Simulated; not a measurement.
# Sr8Sn8O24 at 2 levels of theory: results, times and hardware

The system is a supercell of composition Sr8Sn8O24. A run at the HSE06 level (40 atoms, 1×1×1 shifted k mesh) took 89 s, on 7 threads of an Arm Neoverse V2. Every run below took under five minutes.

Starting cell: 40 atoms, edges of 8.117 Å, angles of 90°, 13.37 Å³ per atom. Relaxation of the atoms, computed with an electronic-structure code. Further output: populations. Settings: plane waves to 420 eV with PAW; a 1×1×1 shifted k mesh; no spin polarisation; symmetry off. PBEsol took 2.8 min on 7 threads of an Arm Neoverse V2. Result: gap 2.47 eV.

Cell: 40 atoms, edges of 8.117 Å, angles of 90°, 13.37 Å³ per atom. Its atoms' positions may differ from those above. Single point with forces, populations and analysis of states, run with an electronic-structure code. Settings: plane waves to 420 eV with PAW; a 1×1×1 shifted k mesh; no spin polarisation; symmetry off. HSE06 took 89 s on 7 threads of an Arm Neoverse V2. Result: gap 4.38 eV, largest force 0.443 eV/Å.

The HSE06 run was launched with `dft run in.yaml --threads 7 --pin off --max-ram 13300MiB --runs-dir r --events-out ev --progress --plain`.

Times are wall-clock times, each measured once on a shared host, where other jobs can slow it. The times of the program are those of a development build of December 2026. Gaps lie between the cell's highest filled and lowest empty level on the k mesh. The 1×1×1 mesh is coarse, and a denser one would cost more. The results hold for the settings shown, and need not be converged.
